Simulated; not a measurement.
# SiBr4: results and run times by method

SiBr4 has 5 atoms, and is taken here with a charge of +1 and with spin multiplicity 2. A run at the CCSD(T)/def2-TZVPP level (234 basis functions) took 47 s, on one NVIDIA H100 GPU and 2 threads of an AMD EPYC 7R13 (Zen 3). Every run below took under ten minutes.

Neighbour distances: Si–Br 2.19 Å. Single points, computed with an electronic-structure code. Settings: unrestricted.

| Method | Basis | Energy (hartree) | Correlation energy (hartree) | Wall time | Hardware | Notes |
| --- | --- | --- | --- | --- | --- | --- |
| PBE-D4 | def2-TZVPP (234 functions) | −10584.27884 | – | 90 s | 2 threads, AMD EPYC 7R13 (Zen 3) |  |
| r²SCAN-D4 | def2-TZVPP (234 functions) | −10585.87093 | – | 3.3 min | 2 threads, AMD EPYC 7R13 (Zen 3) |  |
| B3LYP-D4 | def2-TZVPP (234 functions) | −10586.08229 | – | 4.5 min | 2 threads, AMD EPYC 7R13 (Zen 3) |  |
| PBE0-D4 | def2-TZVPP (234 functions) | −10584.64114 | – | 3.1 min | 2 threads, AMD EPYC 7R13 (Zen 3) |  |
| B2PLYP | def2-TZVPP (234 functions) | −10584.28169 | – | 6.6 min | 2 threads, AMD EPYC 7R13 (Zen 3) | 41 frozen orbitals |
| MP2 | def2-QZVPP (426 functions) | −10581.08578 | −2.45713 | 75 s | 1 × NVIDIA H100 + 2 threads, AMD EPYC 7R13 (Zen 3) | 41 frozen orbitals |
| CCSD(T) | def2-TZVPP (234 functions) | −10579.67473 | −1.25274 | 47 s | 1 × NVIDIA H100 + 2 threads, AMD EPYC 7R13 (Zen 3) | 41 frozen orbitals |

No ratio to PBE-D4/def2-TZVPP is drawn for the higher levels, because of different hardware or settings or searches for a lower state.

The CCSD(T)/def2-TZVPP run was launched with `dft run in.yaml --threads 2 --pin off --events-out ev --progress --plain --max-ram 32768MiB --backend cuda --devices 0, --max-vram 18GiB`.

Each time is the wall time of a single run on a shared host, where other jobs can slow it. Other jobs may have used the GPU too. The program was a development build of December 2026, and later builds may differ in speed. Unless noted, its times include a search for a lower state from other starts. The results hold for the settings shown, and need not be converged.
